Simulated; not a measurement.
# The cost of calculations on Zn33Se32

The system is a supercell of composition Zn33Se32 with a charge of +2 per cell. A run at the HSE06 level (65 atoms, 1×1×1 shifted k mesh) finished in 92 s, on one NVIDIA H100 GPU and 4 threads of an AMD EPYC 7R13 (Zen 3).

Cell: 65 atoms, edges of 11.267 Å, angles of 90°, 22.00 Å³ per atom. Single points with forces, populations and analysis of states, run with an electronic-structure code. Settings: a 1×1×1 shifted k mesh; no spin polarisation; symmetry off. Each one ran with one NVIDIA H100 GPU and 4 threads of an AMD EPYC 7R13 (Zen 3).
- r²SCAN (plane waves to 500 eV with PAW): 23 s; gap 2.54 eV, largest force 0.090 eV/Å
- HSE06 (plane waves to 420 eV with PAW): 92 s; gap 3.15 eV, largest force 0.118 eV/Å

No ratio is drawn from the two times, since the runs differ in settings.

The HSE06 run was launched with `dft run in.yaml --threads 4 --pin off --max-ram 61750MiB --runs-dir r --events-out ev --progress --plain --backend cuda --devices 0, --max-vram 37GiB`.

Times are wall-clock times, each measured once on a host shared with other jobs, which makes it rough. Other jobs may have used the GPU too. The times of the program are those of a development build of December 2026. Gaps lie between the cell's highest filled and lowest empty level on the k mesh. Results belong to these settings; their convergence is not shown here.
